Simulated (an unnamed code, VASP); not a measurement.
# What PBE and r²SCAN cost for Li4Al3Ge3O12Cl

The system is a periodic cell of composition Li4Al3Ge3O12Cl. A run at the r²SCAN level (46 atoms, 3×3×3 k mesh) took 2.5 min in the unnamed code, on 1 thread of an Arm Neoverse V2.

Cell: 46 atoms, space group P-43n, edges of 8.718 Å, angles of 90°, 14.40 Å³ per atom. Single points with forces, stress, populations and field gradients, computed with the unnamed code. Settings: a 3×3×3 k mesh; no spin polarisation. Hardware for each run: 1 thread of an Arm Neoverse V2.

| Method | Basis | Gap (eV) | Pressure (GPa) | Largest force (eV/Å) | Wall time |
| --- | --- | --- | --- | --- | --- |
| PBE | PAW, 420 eV | 4.12 | 0.0 | 0.098 | 85 s |
| r²SCAN | PAW, 500 eV | 4.71 | −4.1 | 0.384 | 2.5 min |

No ratio is drawn from the two times, since the runs differ in settings.

The cell is the same as above. Single point with forces, stress and field gradients, computed with VASP 6.6.1. Settings: plane waves to 720 eV with PAW (Al, Cl, Ge_d, Li_sv, O); a 3×3×3 k mesh; no spin polarisation. r²SCAN result: gap 4.69 eV, pressure −4.0 GPa, largest force 0.285 eV/Å.

The r²SCAN (unnamed code) run was launched with `dft run input.yaml --threads 1 --pin off --max-ram 2560MiB --backend cpu --events-out ev --progress --plain --runs-dir out`.

Each time is the wall time of a single run on a host shared with other jobs, which makes it rough. The unnamed code was a development build of December 2026, and later builds may differ in speed. Gaps are read on the k mesh, which can miss the band edges. The results hold for the settings shown, and need not be converged.
